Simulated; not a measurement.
# How long does r²SCAN take for SeOF2?

The system is a crystal of composition SeOF2. A run at the r²SCAN level (16 atoms, 5×3×4 k mesh) took 83 s, on 1 thread of an Intel Xeon Platinum 8259CL (Cascade Lake).

Cell: 16 atoms, space group Pca2_1, edges of 5.507, 7.553 and 6.082 Å, angles of 90°, 15.81 Å³ per atom. Single points with forces and stress, run with an electronic-structure code. Settings: no spin polarisation.
- PBE (plane waves to 420 eV with PAW; 4×2×4 mesh): 30 s on 1 thread of an Arm Neoverse V2; gap 4.00 eV, pressure 4.0 GPa, largest force 0.546 eV/Å
- r²SCAN (plane waves to 500 eV with PAW; 5×3×4 mesh; also populations and field gradients): 83 s on 1 thread of an Intel Xeon Platinum 8259CL (Cascade Lake); gap 4.39 eV, pressure −0.5 GPa, largest force 0.399 eV/Å

No cost ratio is given, since the runs differ in hardware and settings.

The r²SCAN run was launched with `dft run input.yaml --threads 1 --pin off --max-ram 3072MiB --backend cpu --events-out ev --progress --plain --runs-dir out`.

Each time is the wall time of a single run on a host shared with other jobs, which makes it rough. The times of the program are those of a development build of December 2026. Gaps are read on the k mesh, which can miss the band edges. The results hold for the settings shown, and need not be converged.
